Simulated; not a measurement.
# C4H4FNSe: results and run times by method

C4H4FNSe (SMILES Nc1c[se]cc1F) has 11 atoms, and is taken here as neutral and with spin multiplicity 1. A run at the CCSD(T)/def2-SVP level (136 basis functions) took 28 s, on 4 threads of an Arm Neoverse V1. Every run below took under a minute.

Neighbour distances include: C–Se 1.87 to 1.88 Å, C–F 1.35 Å, C–N 1.39 Å, C–C 1.36 to 1.44 Å. Single points, computed with an electronic-structure code. Hardware for each run: 4 threads of an Arm Neoverse V1.
- MP2 (def2-TZVPP, 290 functions; 15 frozen orbitals): 7.8 s; energy −2708.97368 hartree, correlation energy −1.36037 hartree
- CCSD(T) (def2-SVP, 136 functions; 15 frozen orbitals): 28 s; energy −2708.12679 hartree, correlation energy −1.17394 hartree

No cost ratio is given, since the runs differ in settings.

Another geometry was used too. Neighbour distances include: C–Se 1.85 to 1.86 Å, C–F 1.35 Å, C–N 1.38 Å, C–C 1.35 to 1.43 Å. Single point, run with an electronic-structure code. Settings: def2-SVP (136 functions); no search from other starts. r²SCAN-D4 took 1.9 s on 4 threads of an Arm Neoverse V1. Result: energy −2710.26446 hartree.

The CCSD(T)/def2-SVP run was launched with `dft run input.yaml --threads 4 --pin off --max-ram 7830MiB --events-out events.jsonl --progress --plain --runs-dir runs`.

Each time is the wall time of a single run on a shared host, where other jobs can slow it. The program was a development build of December 2026, and later builds may differ in speed. Unless noted, its times include a search for a lower state from other starts. Results belong to these settings; their convergence is not shown here.
